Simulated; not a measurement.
# NiN2H4 at 9 levels of theory: results, times and hardware

NiN2H4 has 7 atoms, and is taken here as neutral and with spin multiplicity 3, which need not be its ground state. A run at the CCSD(T)/def2-TZVP level (131 basis functions) needed 67 s, on 4 threads of an Arm Neoverse V2, building on an earlier run. Every run below took under five minutes.

Neighbour distances: Ni–N 1.79 Å, N–H 1.01 Å. Single points, run with an electronic-structure code. Settings: def2-TZVP (131 functions); unrestricted; no search from other starts; started from an earlier run. Each run used 4 threads of an Arm Neoverse V2.

| Method | Energy (hartree) | Correlation energy (hartree) | Wall time | Notes |
| --- | --- | --- | --- | --- |
| BLYP-D4 | −1620.36985 | – | 3.1 s |  |
| PBE-D4 | −1619.93824 | – | 2.5 s | also forces |
| r²SCAN-D4 | −1620.23150 | – | 7.0 s |  |
| HF | −1618.13740 | – | 1.8 s |  |
| PBE0-D4 | −1619.93056 | – | 4.3 s |  |
| r²SCAN0-D4 | −1620.15896 | – | 8.5 s |  |
| ωB97M-V | −1620.15767 | – | 19 s |  |
| RPA@PBE | −1619.51622 | −1.53046 | 2.8 s | 7 frozen orbitals |
| CCSD(T) | −1619.14260 | −1.00519 | 67 s | 7 frozen orbitals |

No ratio to PBE-D4 is drawn for the higher levels, since the runs differ in settings.

The CCSD(T) run was launched with `dft run in.yaml --threads 4 --pin off --events-out ev --progress --plain --max-ram 3916MiB`.

Each time is the wall time of a single run on a host shared with other jobs, which makes it rough. The times of the program are those of a development build of December 2026. Results belong to these settings; their convergence is not shown here.
